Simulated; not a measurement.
# Timings for C3HFNa: HF and r²SCAN

C3HFNa has 6 atoms, and is taken here with a charge of +1 and with spin multiplicity 1. A run at the r²SCAN-D4/def2-SVP level (76 basis functions) needed 1.3 s, on 2 threads of an Arm Neoverse V1. Every run below took under ten seconds.

Neighbour distances include: Na–F 2.05 Å, Na–C 2.73 to 2.78 Å, C–F 1.32 Å, C–C 1.23 to 1.35 Å. Single points, run with an electronic-structure code. Each one ran with 2 threads of an Arm Neoverse V1.
- r²SCAN-D4 (def2-SVP, 76 functions; no search from other starts): 1.3 s; energy −376.29327 hartree
- HF (STO-3G, 30 functions): 0.12 s; energy −370.41968 hartree

No cost ratio is given, since the runs differ in settings.

The r²SCAN-D4/def2-SVP run was launched with `dft run input.yaml --threads 2 --pin off --max-ram 4350MiB --events-out events.jsonl --progress --plain --runs-dir runs`.

Each time is the wall time of a single run on a shared host, where other jobs can slow it. The times of the program are those of a development build of December 2026. Unless noted, its times include a search for a lower state from other starts. The results hold for the settings shown, and need not be converged.
